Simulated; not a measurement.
# Timings for RuSe: PBE, r²SCAN and more

The system is a crystal of composition RuSe. A run at the r²SCAN+U level (2 atoms, 6×6×6 k mesh) took 4.0 min, on 2 threads of an Intel Xeon Platinum 8223CL (Skylake/Cascade Lake). Every run below took under five minutes.

Cell: 2 atoms, space group P-6m2, edges of 3.542, 3.542 and 3.457 Å, angles of 90°, 90° and 120°, 18.78 Å³ per atom. Single points with forces, stress and populations, run with an electronic-structure code.

| Method | Basis | k mesh | Gap (eV) | Pressure (GPa) | Largest force (eV/Å) | Net moment (μB) | Wall time | Hardware | Notes |
| --- | --- | --- | --- | --- | --- | --- | --- | --- | --- |
| PBE | all-electron LAPW | 9×9×8 | none | −12.5 | 0.000 | – | 27 s | 1 thread, Arm Neoverse V2 | no spin polarisation |
| PBEsol | PAW, 420 eV | 6×6×6 | none | −18.0 | 0.000 | – | 1.5 s | 2 threads, Arm Neoverse V2 | no spin polarisation |
| r²SCAN+U | PAW, 500 eV | 6×6×6 | none | 7.4 | 0.209 | 2.08 | 4.0 min | 2 threads, Intel Xeon Platinum 8223CL (Skylake/Cascade Lake) | U = 4 eV on Ru; spin-polarised; also fields on a grid |

No ratio to PBE is drawn for r²SCAN+U, since the runs differ in hardware and settings.

The r²SCAN+U run was launched with `dft run input.yaml --threads 2 --pin off --max-ram 3072MiB --backend cpu --events-out ev --progress --plain --runs-dir out`.

Each time is the wall time of a single run on a shared host, where other jobs can slow it. The times of the program are those of a development build of December 2026. With spin, its times can include a search for a lower state. Results belong to these settings; their convergence is not shown here.
